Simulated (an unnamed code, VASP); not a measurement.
# Timings for Mg11Zn5O16: HSE06

The system is a periodic cell of composition Mg11Zn5O16. A run at the HSE06 level (64 atoms, 1×1×1 k mesh) finished in 11 min in VASP, on one NVIDIA H100 GPU and 4 MPI ranks on an AMD EPYC 7R13 (Zen 3).

Cell: 64 atoms, space group P2, edges of 8.464 Å, angles of 90°, 9.47 Å³ per atom. Single point with forces and stress, computed with VASP 6.6.1. Settings: plane waves to 520 eV with PAW (Mg, O, Zn); a 1×1×1 k mesh; no spin polarisation. HSE06 (PRECFOCK = Fast) took 11 min on one NVIDIA H100 GPU and 4 MPI ranks on an AMD EPYC 7R13 (Zen 3). Result: gap 4.64 eV, pressure −0.6 GPa, largest force 0.182 eV/Å.

The time of HSE06 includes a first step with PBE, which took 3.3 min. A busy host probably lengthened the run of HSE06.

Starting cell: 64 atoms, space group P1, edges of 8.460 Å, angles of 90°, 9.46 Å³ per atom. Relaxation of the atoms and part of the cell, computed with the unnamed code. Further output: populations. Settings: plane waves to 420 eV with PAW; a 1×1×1 shifted k mesh; no spin polarisation; symmetry off; PBEsol. Result: relaxed volume 9.47 Å³/atom, gap 3.78 eV.

Each step of the HSE06 run was launched with `mpirun -np 4 vasp_gam > vasp.out`.

Times are wall-clock times, each measured once on a host shared with other jobs, which makes it rough. Other jobs may have used the GPU too. Gaps are read on the k mesh, which can miss the band edges. The 1×1×1 mesh is coarse, and a denser one would cost more. The results hold for the settings shown, and need not be converged.
